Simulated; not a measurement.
# What PBEsol and r²SCAN cost for Mo24

The system is a slab of composition Mo24. A run at the r²SCAN+rVV10 level (24 atoms, 8×8×1 k mesh) finished in 6.8 min, on 8 threads of an AMD EPYC 7R43 (Zen 3).

Starting cell: 24 atoms, edges of 5.413, 8.268 and 26.632 Å, angles of 90°, 90° and 109.1°. Relaxation of the atoms, computed with an electronic-structure code. Further output: fields on a grid. Settings: plane waves to 420 eV with PAW (an earlier set); an 8×8×1 k mesh; no spin polarisation. PBEsol-D4 took 19 min on 8 threads of an AMD EPYC 7R43 (Zen 3). Result: no gap.

Another structure of this composition: 24 atoms, edges of 5.491, 8.387 and 26.708 Å, angles of 90°, 90° and 109.1°. Single point with forces and fields on a grid, run with an electronic-structure code. Settings: plane waves to 500 eV with PAW (an earlier set); an 8×8×1 k mesh; no spin polarisation. r²SCAN+rVV10 took 6.8 min on 8 threads of an AMD EPYC 7R43 (Zen 3). Result: no gap, largest force 0.933 eV/Å.

The forces show that the atoms are well away from equilibrium.

The r²SCAN+rVV10 run was launched with `dft run input.yaml --threads 8 --pin off --max-ram 24576MiB --backend cpu --events-out ev --progress --plain --runs-dir out`.

Times are wall-clock times, each measured once on a shared host, where other jobs can slow it. The program was a development build of December 2026, and later builds may differ in speed. Results belong to these settings; their convergence is not shown here.
